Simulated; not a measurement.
How long does HSE06 take for In16CO24?

The system is a supercell of composition In16CO24 with a charge of −1 per cell. A run at the HSE06 level (41 atoms, 1×1×1 shifted k mesh) needed 2.6 min, on 8 threads of an Arm Neoverse V2, building on an earlier run. Every run below took under five minutes.

Cell: 41 atoms, edges of 8.910 Å, angles of 109.5°, 13.28 Å³ per atom. Single points with forces, run with an electronic-structure code. Settings: a 1×1×1 shifted k mesh; spin-polarised; total moment held. Hardware for each run: 8 threads of an Arm Neoverse V2.

Method  Basis                         Gap (eV)  Largest force (eV/Å)  Net moment (μB)  Wall time  Notes
PBE     PAW (an earlier set), 550 eV  0.59      0.013                 1.00             20 s
r²SCAN  PAW (an earlier set), 500 eV  0.87      0.268                 1.00             20 s
HSE06   PAW (an earlier set), 420 eV  1.68      0.388                 1.00             2.6 min    started from an earlier run; also populations, field gradients and analysis of states

No ratio to PBE is drawn for r²SCAN or HSE06, since the runs differ in settings.

The HSE06 run was launched with:
    dft run input.yaml --threads 8 --pin off --max-ram 18841MiB --backend cpu --events-out ev --progress --plain --runs-dir out

Each time is the wall time of a single run on a host shared with other jobs, which makes it rough. The times of the program are those of a development build of December 2026. With spin, its times can include a search for a lower state. Gaps lie between the cell's highest filled and lowest empty level on the k mesh. The 1×1×1 mesh is coarse, and a denser one would cost more. The results hold for the settings shown, and need not be converged.
